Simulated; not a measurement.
# Timings for C2NaS2: MP2 and CCSD(T)

C2NaS2 has 5 atoms, and is taken here as neutral and with spin multiplicity 2. A run at the CCSD(T)/def2-SVP level (79 basis functions) took 51 s, on 1 thread of an Intel Xeon at 2.5 GHz (Skylake/Cascade Lake).

Neighbour distances include: S–S 2.03 Å, Na–S 2.80 to 3.29 Å, C–S 1.67 Å, Na–C 2.42 to 2.52 Å. Single points, computed with an electronic-structure code. Settings: unrestricted. Each one ran with 1 thread of an Intel Xeon at 2.5 GHz (Skylake/Cascade Lake).

| Method | Basis | Energy (hartree) | Correlation energy (hartree) | Wall time | Notes |
| --- | --- | --- | --- | --- | --- |
| MP2 | def2-TZVPP (178 functions) | −1033.41612 | −0.78786 | 92 s | 13 frozen orbitals |
| CCSD(T) | def2-SVP (79 functions) | −1032.74762 | −0.55118 | 51 s | 13 frozen orbitals |

No cost ratio is given, since the runs differ in settings.

The CCSD(T)/def2-SVP run was launched with `dft run input.yaml --threads 1 --pin off --max-ram 2610MiB --events-out events.jsonl --progress --plain --runs-dir runs`.

Each time is the wall time of a single run on a host shared with other jobs, which makes it rough. The program was a development build of December 2026, and later builds may differ in speed. Unless noted, its times include a search for a lower state from other starts. Results belong to these settings; their convergence is not shown here.
